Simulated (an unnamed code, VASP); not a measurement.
# What r²SCAN cost for PdZnF6

The system is a crystal of composition PdZnF6. A relaxation of cell and atoms at the r²SCAN+rVV10 level (8 atoms, 6×6×6 k mesh) finished in 39 min in VASP, with 1 MPI rank on an AMD EPYC (Zen 5).

Starting cell: 8 atoms, space group Fm-3m, edges of 5.505 Å, angles of 60°, 14.74 Å³ per atom. Relaxation of cell and atoms, computed with VASP 6.6.1. Settings: plane waves to 660 eV with PAW (F, Pd, Zn); a 6×6×6 k mesh; no spin polarisation. r²SCAN+rVV10 took 39 min with 1 MPI rank on an AMD EPYC (Zen 5). Result: relaxed volume 14.64 Å³/atom, gap 1.43 eV.

The time of r²SCAN+rVV10 includes a first relaxation with PBE, which took 5.5 min.

Starting cell: 8 atoms, edges of 5.502, 5.388 and 5.454 Å, angles of 60.8°, 60.9° and 60.5°, 14.54 Å³ per atom. Relaxation of cell and atoms, computed with the unnamed code. Settings: plane waves to 420 eV with PAW; a 4×4×4 k mesh; no spin polarisation; PBEsol. Result: relaxed volume 12.29 Å³/atom, gap 1.65 eV.

Each step of the r²SCAN+rVV10 run was launched with `mpirun -np 1 vasp_std > vasp.out`.

Each time is the wall time of a single run on a shared host, where other jobs can slow it. The unnamed code was a development build of December 2026. Gaps are read on the k mesh, which can miss the band edges. Results belong to these settings; their convergence is not shown here.
